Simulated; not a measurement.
# ZnAl48N48: results and run times by method

The system is a supercell of composition ZnAl48N48 with a charge of +1 per cell. A run at the HSE06 level (97 atoms, 1×1×1 shifted k mesh) took 3.4 min, on 8 threads of an Intel Xeon 6975P-C (Granite Rapids), building on an earlier run. Every run below took under five minutes.

Cell: 97 atoms, edges of 10.842, 10.842 and 10.035 Å, angles of 90°, 90° and 120°, 10.53 Å³ per atom. Single points with forces, run with an electronic-structure code. Settings: spin-polarised; total moment held. Hardware for each run: 8 threads of an Intel Xeon 6975P-C (Granite Rapids).

| Method | Basis | k mesh | Gap (eV) | Largest force (eV/Å) | Net moment (μB) | Wall time | Notes |
| --- | --- | --- | --- | --- | --- | --- | --- |
| PBE | PAW (an earlier set), 420 eV | 2×2×2 shifted | 0.54 | 0.039 | 1.00 | 51 s | started from an earlier run; also populations, field gradients and analysis of states |
| r²SCAN | PAW (an earlier set), 500 eV | 1×1×1 shifted | 1.19 | 0.187 | 1.00 | 29 s |  |
| HSE06 | PAW (an earlier set), 420 eV | 1×1×1 shifted | 1.68 | 0.237 | 1.00 | 3.4 min | started from an earlier run; also populations, field gradients and analysis of states |

No ratio to PBE is drawn for r²SCAN or HSE06, since the runs differ in settings.

The HSE06 run was launched with `dft run input.yaml --threads 8 --pin off --max-ram 18841MiB --backend cpu --events-out ev --progress --plain --runs-dir out`.

Times are wall-clock times, each measured once on a host shared with other jobs, which makes it rough. The times of the program are those of a development build of December 2026. With spin, its times can include a search for a lower state. Gaps lie between the cell's highest filled and lowest empty level on the k mesh. The results hold for the settings shown, and need not be converged.
